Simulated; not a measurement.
# Timings for SnH4Se3: r²SCAN, CCSD(T) and more

SnH4Se3 (SMILES [SeH][Se][SnH2][SeH]) has 8 atoms, and is taken here as neutral and with spin multiplicity 1. A run at the CCSD(T)/def2-SVP level (142 basis functions) needed 78 s, on 2 threads of an AMD EPYC 7R43 (Zen 3). Every run below took under five minutes.

Neighbour distances: Sn–Se 2.54 to 2.56 Å, Se–Se 2.35 Å, Sn–H 1.71 Å, Se–H 1.47 to 1.48 Å. Single points, run with an electronic-structure code. Settings: core potential. Hardware for each run: 2 threads of an AMD EPYC 7R43 (Zen 3).
- MP2 (def2-TZVPP, 250 functions; 31 frozen orbitals): 21 s; energy −7416.42053 hartree, correlation energy −1.14536 hartree
- CCSD(T) (def2-SVP, 142 functions; 31 frozen orbitals): 78 s; energy −7415.24007 hartree, correlation energy −0.87187 hartree

No ratio is drawn from the two times, since the runs differ in settings.

Another geometry was used too. Neighbour distances: Sn–Se 2.52 to 2.61 Å, Se–Se 2.26 Å, Sn–H 1.72 to 1.73 Å, Se–H 1.44 to 1.46 Å. Single point, computed with an electronic-structure code. Settings: def2-SVP (142 functions); no search from other starts; core potential. r²SCAN-D4 took 4.5 s on 2 threads of an AMD EPYC 7R43 (Zen 3). Result: energy −7420.59517 hartree, HOMO–LUMO gap 3.60 eV.

The CCSD(T)/def2-SVP run was launched with `dft run input.yaml --threads 2 --pin off --max-ram 6090MiB --events-out events.jsonl --progress --plain --runs-dir runs`.

Times are wall-clock times, each measured once on a host shared with other jobs, which makes it rough. The times of the program are those of a development build of December 2026. Unless noted, its times include a search for a lower state from other starts. The results hold for the settings shown, and need not be converged.
